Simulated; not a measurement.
# What PBE and PBE-QIDH cost for C2H4Cl2CuN2

C2H4Cl2CuN2 has 11 atoms, and is taken here with a charge of −1 and with spin multiplicity 3, which need not be its ground state. A run at the PBE-QIDH/def2-TZVPD level (324 basis functions) took 49 s, on 4 threads of an Arm Neoverse V1, building on an earlier run. Every run below took under a minute.

Neighbour distances include: Cu–Cl 2.19 Å, Cu–N 2.00 Å, C–N 1.29 Å, C–C 1.47 Å. Single points, run with an electronic-structure code. Settings: def2-TZVPD (324 functions); unrestricted; no search from other starts. Each one ran with 4 threads of an Arm Neoverse V1.

| Method | Energy (hartree) | Wall time | Notes |
| --- | --- | --- | --- |
| PBE-D4 | −2748.46908 | 11 s | started from an earlier run |
| PBE0-D4 | −2748.54175 | 25 s |  |
| PBE-QIDH | −2748.03593 | 49 s | 23 frozen orbitals; started from an earlier run |

No ratio to PBE-D4 is drawn for PBE0-D4 or PBE-QIDH, because of different settings or a start from an earlier run. The highest filled level lies above zero in at least one run, where the extra charge is then held only by the finite basis.

The PBE-QIDH run was launched with `dft run in.yaml --threads 4 --pin off --events-out ev --progress --plain --max-ram 4787MiB`.

Times are wall-clock times, each measured once on a shared host, where other jobs can slow it. The times of the program are those of a development build of December 2026. The results hold for the settings shown, and need not be converged.
